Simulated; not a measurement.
# How long does HSE06 take for RbBiF6?

The system is a crystal of composition RbBiF6. A run at the HSE06 level (8 atoms, 4×4×4 k mesh) finished in 9.4 min, on 1 thread of an AMD EPYC 9R45 (Zen 5). Every run below took under ten minutes.

Cell: 8 atoms, space group Fm-3m, edges of 6.885 Å, angles of 60°, 28.85 Å³ per atom. Single points with forces and stress, run with an electronic-structure code. Settings: plane waves to 420 eV with PAW; a 4×4×4 k mesh; no spin polarisation. Hardware for each run: 1 thread of an AMD EPYC 9R45 (Zen 5).

| Method | Gap (eV) | Pressure (GPa) | Largest force (eV/Å) | Wall time | Notes |
| --- | --- | --- | --- | --- | --- |
| PBE | 3.23 | 0.0 | 0.005 | 1.7 s |  |
| PBEsol | 3.19 | −1.3 | 0.321 | 49 s | also bands on a path, DOS, Bader charges, populations and fields on a grid |
| HSE06 | 5.27 | −2.5 | 0.832 | 9.4 min | also bands on a path, DOS and populations |

No ratio to PBE is drawn for HSE06, since the runs differ in settings. From PBE to HSE06 the gap goes from 3.23 to 5.27 eV.

Starting cell: 8 atoms, space group Fm-3m, edges of 6.767 Å, angles of 60°, 27.39 Å³ per atom. Relaxation of cell and atoms, computed with an electronic-structure code. Settings: plane waves to 500 eV with PAW; a 4×4×4 k mesh; no spin polarisation. r²SCAN+rVV10 took 34 s on 2 threads of an AMD EPYC 7R13 (Zen 3). Result: relaxed volume 26.88 Å³/atom, gap 4.28 eV.

The HSE06 run was launched with `dft run input.yaml --threads 1 --pin off --max-ram 2560MiB --backend cpu --events-out ev --progress --plain --runs-dir out`.

Times are wall-clock times, each measured once on a shared host, where other jobs can slow it. The program was a development build of December 2026, and later builds may differ in speed. Gaps are read on the k mesh, which can miss the band edges. The results hold for the settings shown, and need not be converged.
